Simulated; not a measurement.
# What PBE and HSE06 cost for Ga32P32H

The system is a supercell of composition Ga32P32H. A run at the HSE06 level (65 atoms, 1×1×1 shifted k mesh) took 64 s, on one NVIDIA GB300 GPU and 8 threads of an Arm Neoverse V2. Every run below took under five minutes.

Cell: 65 atoms, edges of 10.877 Å, angles of 90°, 19.80 Å³ per atom. Single points with forces, populations and analysis of states, computed with an electronic-structure code. Settings: a 1×1×1 shifted k mesh; spin-polarised; symmetry off.
- LDA (plane waves to 420 eV with PAW): 7.0 s on one NVIDIA H100 GPU and 2 threads of an AMD EPYC 7R13 (Zen 3); gap 0.53 eV, largest force 0.036 eV/Å, net moment 1.00 μB
- PBE (plane waves to 420 eV with PAW): 6.7 s on one NVIDIA H100 GPU and 2 threads of an AMD EPYC 7R13 (Zen 3); gap 0.65 eV, largest force 0.033 eV/Å, net moment 1.00 μB
- r²SCAN (plane waves to 500 eV with PAW): 16 s on one NVIDIA H100 GPU and 2 threads of an AMD EPYC 7R13 (Zen 3); gap 1.08 eV, largest force 0.099 eV/Å, net moment 1.00 μB
- HSE06 (plane waves to 420 eV with PAW): 64 s on one NVIDIA GB300 GPU and 8 threads of an Arm Neoverse V2; largest force 0.105 eV/Å
- PBE0 (plane waves to 420 eV with PAW): 1.9 min on one NVIDIA H100 GPU and 2 threads of an AMD EPYC 7R13 (Zen 3); largest force 0.116 eV/Å

No ratio to PBE is drawn for r²SCAN, HSE06 or PBE0, because of different hardware or settings or searches for a lower state. At one k point in this cell, the results of HSE06 and PBE0 may be off.

The HSE06 run was launched with `dft run in.yaml --threads 8 --pin off --max-ram 118750MiB --runs-dir r --events-out ev --progress --plain --backend cuda --devices 0,`.

Times are wall-clock times, each measured once on a shared host, where other jobs can slow it. Other jobs may have used the GPU too. The program was a development build of December 2026, and later builds may differ in speed. With spin, its times can include a search for a lower state. Gaps lie between the cell's highest filled and lowest empty level on the k mesh. Results belong to these settings; their convergence is not shown here.
